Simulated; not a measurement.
# What LDA and CCSD(T) cost for C2H6GaNSi

C2H6GaNSi (SMILES C#[C][Ga]([NH2])[SiH3]) has 11 atoms, and is taken here as neutral and with spin multiplicity 1. A run at the CCSD(T)/def2-TZVPP level (267 basis functions) finished in 3.7 s, on one NVIDIA H100 GPU and 2 threads of an AMD EPYC 7R13 (Zen 3). Every run below took under a minute.

Neighbour distances include: Ga–Si 2.39 Å, Ga–N 1.81 Å, Ga–C 1.92 Å, C–C 1.21 Å. Single points, computed with an electronic-structure code.

| Method | Basis | Energy (hartree) | Correlation energy (hartree) | HOMO–LUMO gap (eV) | Dipole (D) | Wall time | Hardware | Notes |
| --- | --- | --- | --- | --- | --- | --- | --- | --- |
| LDA | def2-TZVPP (267 functions) | −2343.55416 | – | 4.02 | – | 2.1 s | 2 threads, AMD EPYC 7R13 (Zen 3) |  |
| revPBE-D4 | def2-TZVPP (267 functions) | −2348.72727 | – | 4.08 | – | 3.4 s | 2 threads, AMD EPYC 7R13 (Zen 3) |  |
| B97M-V | def2-TZVPP (267 functions) | −2348.49292 | – | 4.40 | – | 13 s | 2 threads, AMD EPYC 7R13 (Zen 3) |  |
| r²SCAN-D4 | def2-TZVPP (267 functions) | −2348.82902 | – | 4.46 | 1.00 | 8.0 s | 2 threads, AMD EPYC 7R13 (Zen 3) | also forces |
| BHLYP-D4 | def2-TZVPP (267 functions) | −2348.84946 | – | 8.10 | – | 6.0 s | 2 threads, AMD EPYC 7R13 (Zen 3) |  |
| HSE06-D4 | def2-TZVPP (267 functions) | −2348.39527 | – | 5.32 | – | 6.0 s | 2 threads, AMD EPYC 7R13 (Zen 3) |  |
| PBE0-D4 | def2-TZVPP (267 functions) | −2348.41049 | – | 6.09 | – | 6.0 s | 2 threads, AMD EPYC 7R13 (Zen 3) |  |
| B2PLYP | def2-TZVPP (267 functions) | −2348.34882 | – | – | – | 11 s | 2 threads, AMD EPYC 7R13 (Zen 3) | 17 frozen orbitals |
| MP2 | def2-QZVPP (510 functions) | −2347.10796 | −1.15860 | – | – | 4.7 s | 1 × NVIDIA H100 + 2 threads, AMD EPYC 7R13 (Zen 3) | 17 frozen orbitals |
| RPA@PBE | def2-TZVPP (267 functions) | −2347.24005 | −1.42043 | – | – | 10 s | 2 threads, AMD EPYC 7R13 (Zen 3) | 17 frozen orbitals |
| CCSD(T) | def2-TZVPP (267 functions) | −2346.83558 | −0.94124 | – | – | 3.7 s | 1 × NVIDIA H100 + 2 threads, AMD EPYC 7R13 (Zen 3) | 17 frozen orbitals |

On like hardware and at like settings, B97M-V/def2-TZVPP took about 6.1 times as long as LDA/def2-TZVPP, PBE0-D4/def2-TZVPP about 2.9 times and B2PLYP/def2-TZVPP about 5.1 times. No ratio to LDA/def2-TZVPP is drawn for some of the others, because of different hardware or settings or possibly different loads on the hosts.

The CCSD(T)/def2-TZVPP run was launched with `dft run in.yaml --threads 2 --pin off --events-out ev --progress --plain --max-ram 22528MiB --backend cuda --devices 0, --max-vram 18GiB`.

Each time is the wall time of a single run on a host shared with other jobs, which makes it rough. Other jobs may have used the GPU too. The times of the program are those of a development build of December 2026. Unless noted, its times include a search for a lower state from other starts. Results belong to these settings; their convergence is not shown here.
